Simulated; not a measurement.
# How long does CCSD(T) take for C3B?

C3B has 4 atoms, and is taken here with a charge of +1 and with spin multiplicity 1. A run at the CCSD(T)/def2-TZVPP level (124 basis functions) needed 3.7 s, on 2 threads of an Intel Xeon Platinum 8488C (Sapphire Rapids). Every run below took under ten seconds.

Neighbour distances: C–C 1.35 Å, B–C 1.47 to 1.51 Å. Single points, run with an electronic-structure code. Settings: def2-TZVPP (124 functions). Hardware for each run: 2 threads of an Intel Xeon Platinum 8488C (Sapphire Rapids).

| Method | Energy (hartree) | Correlation energy (hartree) | HOMO–LUMO gap (eV) | Wall time | Notes |
| --- | --- | --- | --- | --- | --- |
| PBE-D4 | −138.32682 | – | – | 1.6 s |  |
| r²SCAN-D4 | −138.41613 | – | – | 2.5 s |  |
| B3LYP-D4 | −138.50788 | – | – | 0.75 s |  |
| PBE0-D4 | −138.32236 | – | 2.08 | 0.85 s |  |
| ωB97M-V | −138.46457 | – | – | 2.2 s |  |
| CCSD(T) | −138.17759 | −0.52314 | – | 3.7 s | 4 frozen orbitals |

With matching settings and hardware, r²SCAN-D4 took about 1.5 times as long as PBE-D4, ωB97M-V about 1.3 times and CCSD(T) about 2.2 times. No ratio to PBE-D4 is drawn for B3LYP-D4 or PBE0-D4, because of a very short run. The T1 diagnostic reaches 0.046, so coupled cluster is less dependable here than usual.

The CCSD(T) run was launched with `dft run in.yaml --threads 2 --pin off --events-out ev --progress --plain --max-ram 4352MiB`.

Times are wall-clock times, each measured once on a host shared with other jobs, which makes it rough. The program was a development build of December 2026, and later builds may differ in speed. Unless noted, its times include a search for a lower state from other starts. Results belong to these settings; their convergence is not shown here.
